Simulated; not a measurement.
# How long does CCSD(T) take for C2HSe?

C2HSe (SMILES [CH-]=C=[Se]) has 4 atoms, and is taken here with a charge of −1 and with spin multiplicity 1. A run at the CCSD(T)/def2-TZVPPD level (148 basis functions) finished in 30 s, on 2 threads of an Arm Neoverse V1.

Neighbour distances: C–Se 1.81 Å, C–C 1.22 Å, C–H 1.06 Å. Single points, computed with an electronic-structure code. Settings: def2-TZVPPD (148 functions). Each one ran with 2 threads of an Arm Neoverse V1.
- PBE-D4: 1.9 s; energy −2477.92993 hartree
- r²SCAN-D4: 4.1 s; energy −2478.32701 hartree
- B3LYP-D4: 2.6 s; energy −2478.43085 hartree
- PBE0-D4: 2.7 s; energy −2478.00569 hartree, HOMO–LUMO gap 4.24 eV
- ωB97M-V: 9.0 s; energy −2478.22274 hartree
- CCSD(T) (11 frozen orbitals): 30 s; energy −2476.78095 hartree, correlation energy −0.61889 hartree

At the same numerical settings on the same kind of machine, r²SCAN-D4 took about 2.2 times as long as PBE-D4, ωB97M-V about 4.9 times and CCSD(T) about 16 times.

The CCSD(T) run was launched with `dft run in.yaml --threads 2 --pin off --events-out ev --progress --plain --max-ram 4352MiB`.

Each time is the wall time of a single run on a host shared with other jobs, which makes it rough. The program was a development build of December 2026, and later builds may differ in speed. Unless noted, its times include a search for a lower state from other starts. The results hold for the settings shown, and need not be converged.
